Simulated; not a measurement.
# Timings for LaFe2P2: PBE, r²SCAN and more

The system is a crystal of composition LaFe2P2. A relaxation of cell and atoms at the r²SCAN level (5 atoms, 14×14×14 k mesh) took 8.7 min, on 2 threads of an AMD EPYC (Zen 3).

Starting cell: 5 atoms, space group I4/mmm, edges of 6.126 Å, angles of 144°, 144° and 51.8°, 15.79 Å³ per atom. Relaxations of cell and atoms, run with an electronic-structure code. Settings: no spin polarisation.

| Method | Basis | k mesh | Relaxed volume (Å³/atom) | Gap (eV) | Wall time | Hardware |
| --- | --- | --- | --- | --- | --- | --- |
| PBE | PAW, 420 eV | 14×14×14 | 15.92 | none | 1.9 min | 2 threads, Intel Xeon Platinum 8259CL (Cascade Lake) |
| PBEsol | PAW, 420 eV | 18×18×18 | 15.29 | none | 14 min | 1 thread, Arm Neoverse N1 |
| r²SCAN | PAW, 500 eV | 14×14×14 | 15.82 | none | 8.7 min | 2 threads, AMD EPYC (Zen 3) |

No ratio to PBE is drawn for r²SCAN, since the runs differ in hardware and settings.

The r²SCAN run was launched with `dft run input.yaml --threads 2 --pin off --max-ram 5120MiB --backend cpu --events-out ev --progress --plain --runs-dir out`.

Times are wall-clock times, each measured once on a host shared with other jobs, which makes it rough. The times of the program are those of a development build of December 2026. Results belong to these settings; their convergence is not shown here.
